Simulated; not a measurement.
# Timings for B12N12H32: PBE and PBE0

B12N12H32 has 56 atoms, and is taken here with a charge of +1 and with spin multiplicity 2. A run at the PBE0-D4/def2-TZVP level (936 basis functions) needed 26 s, on one NVIDIA H100 GPU and 2 threads of an AMD EPYC 7R13 (Zen 3). Every run below took under a minute.

Neighbour distances: B–N 1.55 to 1.61 Å, N–H 1.02 to 1.04 Å, B–H 1.23 to 1.25 Å. Single points, computed with an electronic-structure code. Settings: def2-TZVP (936 functions); unrestricted; no search from other starts; density fitting. Hardware for each run: one NVIDIA H100 GPU and 2 threads of an AMD EPYC 7R13 (Zen 3).

| Method | Energy (hartree) | Wall time | Notes |
| --- | --- | --- | --- |
| PBE-D4 | −974.14954 | 25 s | started from an earlier run |
| PBE0-D4 | −974.27566 | 26 s |  |

No cost ratio is given, since the runs differ in settings.

The PBE0-D4 run was launched with `dft run in.yaml --threads 2 --pin off --events-out ev --progress --plain --max-ram 22528MiB --backend cuda --devices 0, --max-vram 18GiB`.

Each time is the wall time of a single run on a shared host, where other jobs can slow it. Other jobs may have used the GPU too. The times of the program are those of a development build of December 2026. The results hold for the settings shown, and need not be converged.
